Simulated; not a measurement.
# The cost of calculations on Na3Au3

Na3Au3 has 6 atoms, and is taken here with a charge of −1 and with spin multiplicity 2. A run at the PBE0-D4/def2-SVPD level (159 basis functions) took 8.4 s, on 8 threads of an Arm Neoverse V2.

Neighbour distances: Na–Au 2.87 Å, Na–Na 3.37 Å. Single points, computed with an electronic-structure code. Settings: unrestricted; core potential. Each run used 8 threads of an Arm Neoverse V2.

| Method | Basis | Energy (hartree) | Wall time | Notes |
| --- | --- | --- | --- | --- |
| LDA | def2-TZVPPD | −891.24618 | 4.7 s |  |
| PBE-D4 | def2-TZVPPD | −894.13944 | 8.8 s |  |
| r²SCAN-D4 | def2-TZVPPD | −894.43027 | 21 s |  |
| B3LYP-D4 | def2-TZVPPD | −894.55275 | 19 s |  |
| PBE0-D4 | def2-SVPD (159 functions) | −893.82691 | 8.4 s |  |
| ωB97M-V | def2-TZVPPD | −893.99172 | 67 s |  |
| B2PLYP | def2-TZVPPD | −893.72647 | 23 s | 3 frozen orbitals |

No ratio to PBE-D4/def2-TZVPPD is drawn for the higher levels, because of different settings or searches for a lower state.

The PBE0-D4/def2-SVPD run was launched with `dft run input.yaml --threads 8 --pin off --max-ram 22528MiB --backend cpu --events-out ev --progress --plain --runs-dir out`.

Times are wall-clock times, each measured once on a host shared with other jobs, which makes it rough. The program was a development build of December 2026, and later builds may differ in speed. Unless noted, its times include a search for a lower state from other starts. The results hold for the settings shown, and need not be converged.
